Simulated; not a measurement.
The cost of calculations on GaSiH2F2

GaSiH2F2 (SMILES F[SiH](F)[GaH+]) has 6 atoms, and is taken here with a charge of +1 and with spin multiplicity 1. A run at the CCSD(T)/def2-TZVP level (159 basis functions) took 17 s, on 2 threads of an Intel Xeon 6975P-C (Granite Rapids). Every run below took under a minute.

Neighbour distances: Ga–Si 2.47 Å, Si–F 1.60 Å, Ga–H 1.55 Å, Si–H 1.47 Å. Single points, run with an electronic-structure code. Hardware for each run: 2 threads of an Intel Xeon 6975P-C (Granite Rapids).

Method   Basis                       Energy (hartree)  Correlation energy (hartree)  HOMO–LUMO gap (eV)  Wall time  Notes
PBE0     def2-TZVPD (195 functions)  −2414.59795       –                             6.05                4.5 s      also forces
CCSD(T)  def2-TZVP (159 functions)   −2413.02540       −0.83801                      –                   17 s       16 frozen orbitals

No ratio is drawn from the two times, since the runs differ in settings.

Another geometry was used too. Neighbour distances: Ga–Si 2.50 Å, Si–F 1.59 Å, Ga–H 1.64 Å, Si–H 1.45 Å. Single point, computed with an electronic-structure code. Settings: def2-SVP (88 functions); no search from other starts. r²SCAN-D4 took 0.91 s on 2 threads of an Intel Xeon 6975P-C (Granite Rapids). Result: energy −2414.42333 hartree, HOMO–LUMO gap 4.65 eV.

The CCSD(T)/def2-TZVP run was launched with:
    dft run input.yaml --threads 2 --pin off --max-ram 4350MiB --events-out events.jsonl --progress --plain --runs-dir runs

Each time is the wall time of a single run on a host shared with other jobs, which makes it rough. The program was a development build of December 2026, and later builds may differ in speed. Unless noted, its times include a search for a lower state from other starts. The results hold for the settings shown, and need not be converged.
